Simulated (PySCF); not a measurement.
# Timings for C6H9O3: LDA, PBE0 and more

C6H9O3 (SMILES COCC1(C(=O)[O-])CC1) has 18 atoms, and is taken here with a charge of −1 and with spin multiplicity 1. An NMR calculation at the PBE0/pcSseg-1 level (198 basis functions) took 42 s in PySCF, on 1 thread of an Intel Xeon Platinum 8488C (Sapphire Rapids).

Neighbour distances: C–O 1.24 to 1.42 Å, C–C 1.49 to 1.58 Å, C–H 1.08 to 1.10 Å. NMR calculations, run with PySCF 2.14.0 (with in-house routines). Settings: density fitting. Each one ran with 1 thread of an Intel Xeon Platinum 8488C (Sapphire Rapids).
- LDA (6-31G, 99 functions): 17 s; mean C shielding 139.3 ppm, mean H shielding 29.99 ppm, HOMO–LUMO gap 4.90 eV
- PBE0 (pcSseg-1, 198 functions; also fields on a grid): 42 s; mean C shielding 126.5 ppm, mean H shielding 29.47 ppm, HOMO–LUMO gap 6.81 eV
- WP04 (pcSseg-1, 198 functions; also field gradients): 39 s; mean C shielding 113.1 ppm, mean H shielding 29.81 ppm, HOMO–LUMO gap 6.28 eV

No ratio to LDA/6-31G is drawn for PBE0/pcSseg-1 or WP04/pcSseg-1, since the runs differ in settings.

Each time is the wall time of a single run on a shared host, where other jobs can slow it. The results hold for the settings shown, and need not be converged.
